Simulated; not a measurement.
C3H9BrSi2: results and run times by method

C3H9BrSi2 (SMILES [SiH3]C1(Br)C[SiH2]C1) has 15 atoms, and is taken here as neutral and with spin multiplicity 1. A run at the r²SCAN-D4/def2-SVP level (155 basis functions) took 2.8 s, on 4 threads of an Arm Neoverse V1.

Neighbour distances include: C–Br 1.99 Å, Si–C 1.91 Å, C–C 1.54 Å, Si–H 1.46 to 1.47 Å. Single points, computed with an electronic-structure code. Each run used 4 threads of an Arm Neoverse V1.

Method     Basis                     Energy (hartree)  Wall time  Notes
r²SCAN-D4  def2-SVP (155 functions)  −3272.13183       2.8 s      no search from other starts
HF         STO-3G (60 functions)     −3233.34381       0.30 s

No cost ratio is given, since the runs differ in settings.

The r²SCAN-D4/def2-SVP run was launched with:
    dft run input.yaml --threads 4 --pin off --max-ram 7830MiB --events-out events.jsonl --progress --plain --runs-dir runs

Each time is the wall time of a single run on a host shared with other jobs, which makes it rough. The program was a development build of December 2026, and later builds may differ in speed. Unless noted, its times include a search for a lower state from other starts. Results belong to these settings; their convergence is not shown here.
